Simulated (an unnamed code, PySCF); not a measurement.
# What CCSD(T) cost for C2H6BF3O

C2H6BF3O (SMILES C[O+](C)[B-](F)(F)F) has 13 atoms, and is taken here as neutral and with spin multiplicity 1. A run at the CCSD(T)/def2-SVP level (128 basis functions) needed 25 s in the unnamed code, on 4 threads of an Arm Neoverse V1.

Neighbour distances: C–O 1.43 Å, B–F 1.35 to 1.36 Å, B–O 1.68 Å, C–H 1.09 Å. Single points, computed with the unnamed code. Hardware for each run: 4 threads of an Arm Neoverse V1.

| Method | Basis | Energy (hartree) | Correlation energy (hartree) | HOMO–LUMO gap (eV) | Dipole (D) | Wall time | Notes |
| --- | --- | --- | --- | --- | --- | --- | --- |
| LDA | def2-TZVPP (301 functions) | −476.35255 | – | 7.65 | – | 1.8 s |  |
| BLYP-D4 | def2-TZVPP (301 functions) | −479.73758 | – | 7.78 | – | 3.0 s |  |
| B97M-V | def2-TZVPP (301 functions) | −479.69838 | – | 8.57 | – | 13 s |  |
| r²SCAN-D4 | def2-TZVPP (301 functions) | −479.59554 | – | 8.75 | 5.38 | 7.0 s | also forces |
| HSE06-D4 | def2-TZVPP (301 functions) | −479.30025 | – | 9.63 | – | 5.0 s |  |
| PBE0-D4 | def2-TZVPP (301 functions) | −479.32273 | – | 10.42 | – | 4.5 s |  |
| r²SCANh-D4 | def2-TZVPP (301 functions) | −479.57237 | – | 9.72 | – | 8.0 s |  |
| PBE-QIDH | def2-TZVPP (301 functions) | −479.26531 | – | – | – | 10 s | 7 frozen orbitals |
| MP2 | def2-TZVPP (301 functions) | −478.93228 | −1.44269 | – | – | 6.5 s | 7 frozen orbitals |
| RPA@PBE | def2-TZVPP (301 functions) | −479.64497 | −2.23632 | – | – | 10 s | 7 frozen orbitals |
| CCSD(T) | def2-SVP (128 functions) | −478.09154 | −1.18227 | – | – | 25 s | 7 frozen orbitals |

On like hardware and at like settings, PBE-QIDH/def2-TZVPP took about 5.6 times as long as LDA/def2-TZVPP, MP2/def2-TZVPP about 3.6 times and RPA@PBE/def2-TZVPP about 5.6 times. No ratio to LDA/def2-TZVPP is drawn for r²SCAN-D4/def2-TZVPP or CCSD(T)/def2-SVP, since the runs differ in settings.

Another geometry was used too. Neighbour distances: B–F 1.35 to 1.36 Å, C–O 1.43 Å, B–O 1.68 Å, C–H 1.09 Å. Single points, computed with PySCF 2.14.0. Settings: density fitting. Each one ran with 2 threads of an Intel Xeon Platinum 8259CL (Cascade Lake).

| Method | Basis | Energy (hartree) | Correlation energy (hartree) | HOMO–LUMO gap (eV) | Dipole (D) | Notes |
| --- | --- | --- | --- | --- | --- | --- |
| PBE-D4 | def2-TZVPP (301 functions) | −479.30154 | – | 7.81 | 5.28 |  |
| r²SCAN-D4 | def2-TZVPP (301 functions) | −479.59566 | – | 8.75 | 5.38 |  |
| ωB97M-V | def2-TZVPP (301 functions) | −479.66995 | – | 14.31 | 5.43 |  |
| B2PLYP | def2-TZVPP (301 functions) | −479.51484 | – | – | – | 7 frozen orbitals |
| MP2 | def2-TZVPP (301 functions) | −478.93190 | −1.44241 | – | – | 7 frozen orbitals |
| CCSD(T) | def2-SVP (128 functions) | −478.09184 | −1.18292 | – | – | 7 frozen orbitals |

The CCSD(T)/def2-SVP (unnamed code) run was launched with `dft run in.yaml --threads 4 --pin off --events-out ev --progress --plain --max-ram 11315MiB`.

Times are wall-clock times, each measured once on a host shared with other jobs, which makes it rough. The unnamed code was a development build of December 2026, and later builds may differ in speed. Unless noted, its times include a search for a lower state from other starts. Results belong to these settings; their convergence is not shown here.
